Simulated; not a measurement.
# CH2CuKOSi: results and run times by method

CH2CuKOSi has 7 atoms, and is taken here as neutral and with spin multiplicity 1. A run at the r²SCAN-D4/def2-SVP level (111 basis functions) took 3.9 s, on 2 threads of an Arm Neoverse V1. Every run below took under ten seconds.

Neighbour distances include: K–Cu 2.92 Å, Cu–C 2.00 Å, K–Si 3.11 Å, K–O 2.25 Å. Single points, computed with an electronic-structure code. Hardware for each run: 2 threads of an Arm Neoverse V1.

| Method | Basis | Energy (hartree) | Wall time | Notes |
| --- | --- | --- | --- | --- |
| r²SCAN-D4 | def2-SVP (111 functions) | −2643.84983 | 3.9 s | no search from other starts |
| HF | STO-3G (52 functions) | −2611.34467 | 2.5 s |  |

No cost ratio is given, since the runs differ in settings.

The r²SCAN-D4/def2-SVP run was launched with `dft run input.yaml --threads 2 --pin off --max-ram 4350MiB --events-out events.jsonl --progress --plain --runs-dir runs`.

Times are wall-clock times, each measured once on a shared host, where other jobs can slow it. The times of the program are those of a development build of December 2026. Unless noted, its times include a search for a lower state from other starts. Results belong to these settings; their convergence is not shown here.
